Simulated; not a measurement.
# How long does PBE0 take for Hf3O4?

Hf3O4 has 7 atoms, and is taken here as neutral and with spin multiplicity 3, which need not be its ground state. A run at the PBE0-D4/def2-TZVP level (244 basis functions) took 73 s, on 4 threads of an Arm Neoverse V1. Every run below took under five minutes.

Neighbour distances: Hf–Hf 2.70 to 3.02 Å, Hf–O 1.97 to 1.98 Å. Single points, computed with an electronic-structure code. Settings: def2-TZVP (244 functions); unrestricted; no search from other starts; core potential. Each one ran with 4 threads of an Arm Neoverse V1.

| Method | Energy (hartree) | Wall time | Notes |
| --- | --- | --- | --- |
| PBE-D4 | −445.19327 | 38 s | started from an earlier run |
| r²SCAN-D4 | −445.34849 | 3.2 min | started from an earlier run |
| PBE0-D4 | −445.04729 | 73 s |  |

No ratio to PBE-D4 is drawn for r²SCAN-D4 or PBE0-D4, because of different settings or a start from an earlier run. ⟨S²⟩ of the unrestricted determinant reaches 2.29, against 2.00 for a pure spin state.

The PBE0-D4 run was launched with `dft run in.yaml --threads 4 --pin off --events-out ev --progress --plain --max-ram 8704MiB`.

Each time is the wall time of a single run on a shared host, where other jobs can slow it. The times of the program are those of a development build of December 2026. Results belong to these settings; their convergence is not shown here.
